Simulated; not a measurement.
Timings for C3H6N: PBE, CCSD(T) and more

C3H6N has 10 atoms, and is taken here with a charge of +1 and with spin multiplicity 1. A run at the CCSD(T)/def2-TZVPP level (208 basis functions) needed 63 s, on 2 threads of an Arm Neoverse V2. Every run below took under five minutes.

Neighbour distances: C–N 1.28 to 1.41 Å, C–C 1.32 Å, N–H 1.02 Å, C–H 1.08 to 1.09 Å. Single points, computed with an electronic-structure code. Settings: def2-TZVPP (208 functions). Each one ran with 2 threads of an Arm Neoverse V2.

Method     Energy (hartree)  Correlation energy (hartree)  HOMO–LUMO gap (eV)  Wall time  Notes
PBE-D4     −172.22509        –                             –                   1.9 s
r²SCAN-D4  −172.34126        –                             –                   3.9 s
B3LYP-D4   −172.46194        –                             –                   2.2 s
PBE0-D4    −172.23869        –                             5.48                2.2 s
ωB97M-V    −172.36137        –                             –                   7.5 s
CCSD(T)    −172.07785        −0.73714                      –                   63 s       4 frozen orbitals

On like hardware and at like settings, r²SCAN-D4 took about 2.1 times as long as PBE-D4, ωB97M-V about 4.0 times and CCSD(T) about 34 times.

The CCSD(T) run was launched with:
    dft run in.yaml --threads 2 --pin off --events-out ev --progress --plain --max-ram 4352MiB

Times are wall-clock times, each measured once on a host shared with other jobs, which makes it rough. The times of the program are those of a development build of December 2026. Unless noted, its times include a search for a lower state from other starts. The results hold for the settings shown, and need not be converged.
